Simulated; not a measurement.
C6H9BSi: results and run times by method

C6H9BSi (SMILES Bc1cccc([SiH3])c1) has 17 atoms, and is taken here as neutral and with spin multiplicity 1. A run at the CCSD(T)/def2-SVP level (161 basis functions) needed 90 s, on 2 threads of an Arm Neoverse V2. Every run below took under five minutes.

Neighbour distances include: Si–C 1.89 Å, C–C 1.40 to 1.42 Å, B–C 1.54 Å, Si–H 1.50 to 1.51 Å. Single points, computed with an electronic-structure code. Each run used 2 threads of an Arm Neoverse V2.

Method   Basis                       Energy (hartree)  Correlation energy (hartree)  HOMO–LUMO gap (eV)  Dipole (D)  Wall time  Notes
PBE0     def2-SVPD (236 functions)   −547.66225        –                             5.42                1.47        16 s       also forces
MP2      def2-TZVPP (385 functions)  −547.31786        −1.16817                      –                   –           28 s       12 frozen orbitals
CCSD(T)  def2-SVP (161 functions)    −546.84606        −1.07275                      –                   –           90 s       12 frozen orbitals

No ratio to PBE0/def2-SVPD is drawn for MP2/def2-TZVPP or CCSD(T)/def2-SVP, since the runs differ in settings.

Another geometry was used too. Neighbour distances include: Si–C 1.89 Å, C–C 1.38 to 1.40 Å, B–C 1.54 Å, Si–H 1.46 to 1.47 Å. Single point, computed with an electronic-structure code. Settings: def2-SVP (161 functions); no search from other starts. r²SCAN-D4 took 4.8 s on 2 threads of an Arm Neoverse V2. Result: energy −547.90544 hartree, HOMO–LUMO gap 4.10 eV.

The CCSD(T)/def2-SVP run was launched with:
    dft run input.yaml --threads 2 --pin off --max-ram 5220MiB --events-out events.jsonl --progress --plain --runs-dir runs

Times are wall-clock times, each measured once on a host shared with other jobs, which makes it rough. The program was a development build of December 2026, and later builds may differ in speed. Unless noted, its times include a search for a lower state from other starts. Results belong to these settings; their convergence is not shown here.
